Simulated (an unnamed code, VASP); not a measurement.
How long does HSE06 take for LaN?

The system is a crystal of composition LaN. A run at the HSE06 level (2 atoms, 6×6×6 k mesh) took 18 min in VASP, with 1 MPI rank on an Intel Xeon.

Cell: 2 atoms, space group Pm-3m, edges of 3.166 Å, angles of 90°, 15.87 Å³ per atom. Single points, computed with VASP 6.6.1. Settings: no spin polarisation.

Method  Basis                k mesh  Gap (eV)  Pressure (GPa)  Wall time  Hardware                                               Notes
PBE     PAW (La, N), 600 eV  6×6×6   none      0.3             12 s       1 MPI rank, Intel Xeon
r²SCAN  PAW (La, N), 520 eV  6×6×6   none      −0.6            66 s       1 MPI rank, Intel Xeon Platinum 8259CL (Cascade Lake)  also fields on a grid
HF      PAW (La, N), 520 eV  4×4×4   6.12      8.9             14 min     1 MPI rank, Intel Xeon Platinum 8259CL (Cascade Lake)
HSE06   PAW (La, N), 520 eV  6×6×6   none      −1.8            18 min     1 MPI rank, Intel Xeon

No ratio to PBE is drawn for r²SCAN or HSE06, since the runs differ in hardware or settings. The times of r²SCAN, HF and HSE06 include a first step with PBE, which took 12 s, 11 s and 7.3 s.

Starting cell: 2 atoms, space group Pm-3m, edges of 3.171 Å, angles of 90°, 15.95 Å³ per atom. Relaxations of cell and atoms, computed with the unnamed code. Settings: no spin polarisation.

Method  Basis        k mesh    Relaxed volume (Å³/atom)  Gap (eV)  Notes
PBE     PAW, 420 eV  18×18×18  15.96                     none      also fields on a grid
r²SCAN  PAW, 500 eV  8×8×8     15.87                     none

Starting cell: 2 atoms, space group Pm-3m, edges of 3.166 Å, angles of 90°, 15.87 Å³ per atom. Relaxation of cell and atoms, computed with VASP 6.6.1. Settings: plane waves to 600 eV with PAW (La, N); a 6×6×6 k mesh; no spin polarisation. HSE06 took 36 min with 4 MPI ranks on an Intel Xeon Platinum 8375C (Ice Lake). Result: relaxed volume 15.65 Å³/atom, no gap.

The time of HSE06 includes a first relaxation with PBE, which took 17 s.

Each step of the HSE06 (single point) run was launched with:
    mpirun -np 1 vasp_std > vasp.out

Each time is the wall time of a single run on a host shared with other jobs, which makes it rough. Gaps are read on the k mesh, which can miss the band edges. Results belong to these settings; their convergence is not shown here.
